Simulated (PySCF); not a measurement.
# How long does PBE0 take for CH9NSeSi2?

CH9NSeSi2 (SMILES C[SiH](N)[Se][SiH3]) has 14 atoms, and is taken here as neutral and with spin multiplicity 1. A TDDFT calculation at the PBE0/def2-SVPD level (201 basis functions) finished in 34 s in PySCF, on 1 thread of an Intel Xeon at 2.6 GHz. Every run below took under five minutes.

Neighbour distances include: Si–Se 2.27 to 2.31 Å, Si–N 1.72 Å, Si–C 1.90 Å, Si–H 1.46 to 1.47 Å. TDDFT calculations with polarisability, run with PySCF 2.14.0 (with in-house routines). Settings: density fitting. Each run used 1 thread of an Intel Xeon at 2.6 GHz.

| Method | Basis | Lowest singlet excitation (eV) | HOMO–LUMO gap (eV) | Wall time | Notes |
| --- | --- | --- | --- | --- | --- |
| revPBE | ANO-RCC-VDZP (136 functions) | 4.99 | 4.92 | 67 s | 6 singlets and 2 triplets; Tamm–Dancoff |
| PBE0 | def2-SVPD (201 functions) | 5.40 | 6.66 | 34 s | 6 singlets and 2 triplets |

No cost ratio is given, since the runs differ in settings.

Times are wall-clock times, each measured once on a shared host, where other jobs can slow it. Results belong to these settings; their convergence is not shown here.
